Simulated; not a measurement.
# How long does CCSD(T) take for CH4BInO?

CH4BInO (SMILES [InH2][CH]1BO1) has 8 atoms, and is taken here as neutral and with spin multiplicity 1. A run at the CCSD(T)/def2-QZVPP level (373 basis functions) finished in 12 s, on one NVIDIA H100 GPU and 2 threads of an AMD EPYC 7R13 (Zen 3). Every run below took under a minute.

Neighbour distances include: In–C 2.14 Å, C–O 1.54 Å, B–O 1.32 Å, B–C 1.51 Å. Single points, computed with an electronic-structure code. Settings: core potential.

| Method | Basis | Energy (hartree) | Correlation energy (hartree) | HOMO–LUMO gap (eV) | Dipole (D) | Wall time | Hardware | Notes |
| --- | --- | --- | --- | --- | --- | --- | --- | --- |
| BLYP-D4 | def2-TZVPP (199 functions) | −330.64485 | – | 3.54 | – | 2.2 s | 2 threads, AMD EPYC 7R13 (Zen 3) |  |
| revPBE-D4 | def2-TZVPP (199 functions) | −330.74589 | – | 3.68 | – | 1.9 s | 2 threads, AMD EPYC 7R13 (Zen 3) |  |
| B97M-V | def2-TZVPP (199 functions) | −330.71624 | – | 3.92 | – | 7.5 s | 2 threads, AMD EPYC 7R13 (Zen 3) |  |
| r²SCAN-D4 | def2-TZVPP (199 functions) | −330.71328 | – | 4.12 | 1.19 | 4.0 s | 2 threads, AMD EPYC 7R13 (Zen 3) | also forces |
| HSE06-D4 | def2-TZVPP (199 functions) | −330.54741 | – | 4.81 | – | 3.2 s | 2 threads, AMD EPYC 7R13 (Zen 3) |  |
| PBE0-D4 | def2-TZVPP (199 functions) | −330.55672 | – | 5.57 | – | 2.6 s | 2 threads, AMD EPYC 7R13 (Zen 3) |  |
| ωB97X-V | def2-TZVPP (199 functions) | −330.65770 | – | 9.64 | – | 6.5 s | 2 threads, AMD EPYC 7R13 (Zen 3) |  |
| PBE-QIDH | def2-TZVPP (199 functions) | −330.32374 | – | – | – | 6.0 s | 2 threads, AMD EPYC 7R13 (Zen 3) | 7 frozen orbitals |
| RPA@PBE | def2-TZVPP (199 functions) | −330.12214 | −1.22975 | – | – | 6.0 s | 2 threads, AMD EPYC 7R13 (Zen 3) | 7 frozen orbitals |
| CCSD(T) | def2-TZVPP (199 functions) | −329.78563 | −0.83719 | – | – | 4.7 s | 1 × NVIDIA H100 + 2 threads, AMD EPYC 7R13 (Zen 3) | 7 frozen orbitals |
| CCSD(T) | def2-QZVPP (373 functions) | −329.99297 | −1.03657 | – | – | 12 s | 1 × NVIDIA H100 + 2 threads, AMD EPYC 7R13 (Zen 3) | 7 frozen orbitals |

On like hardware and at like settings, PBE0-D4/def2-TZVPP took about 1.2 times as long as BLYP-D4/def2-TZVPP, PBE-QIDH/def2-TZVPP about 2.7 times and RPA@PBE/def2-TZVPP about 2.7 times. No ratio to BLYP-D4/def2-TZVPP is drawn for r²SCAN-D4/def2-TZVPP, CCSD(T)/def2-TZVPP or CCSD(T)/def2-QZVPP, since the runs differ in hardware or settings.

The CCSD(T)/def2-QZVPP run was launched with `dft run in.yaml --threads 2 --pin off --events-out ev --progress --plain --max-ram 32768MiB --backend cuda --devices 0, --max-vram 18GiB`.

Times are wall-clock times, each measured once on a shared host, where other jobs can slow it. Other jobs may have used the GPU too. The program was a development build of December 2026, and later builds may differ in speed. Unless noted, its times include a search for a lower state from other starts. The results hold for the settings shown, and need not be converged.
